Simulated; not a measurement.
# How long does r²SCAN take for C3H6Al2?

C3H6Al2 has 11 atoms, and is taken here as neutral and with spin multiplicity 1. A run at the r²SCAN-D4/def2-SVP level (108 basis functions) took 2.5 s, on 2 threads of an Arm Neoverse V2. Every run below took under ten seconds.

Neighbour distances: Al–C 1.98 to 2.34 Å, C–C 1.36 to 1.52 Å, Al–H 1.55 to 1.56 Å, C–H 1.09 to 1.10 Å. Single points, run with an electronic-structure code. Hardware for each run: 2 threads of an Arm Neoverse V2.
- r²SCAN-D4 (def2-SVP, 108 functions; no search from other starts): 2.5 s; energy −602.34253 hartree
- HF (STO-3G, 39 functions): 0.18 s; energy −593.65781 hartree

No ratio is drawn from the two times, since the runs differ in settings.

The r²SCAN-D4/def2-SVP run was launched with `dft run input.yaml --threads 2 --pin off --max-ram 4350MiB --events-out events.jsonl --progress --plain --runs-dir runs`.

Times are wall-clock times, each measured once on a shared host, where other jobs can slow it. The program was a development build of December 2026, and later builds may differ in speed. Unless noted, its times include a search for a lower state from other starts. The results hold for the settings shown, and need not be converged.
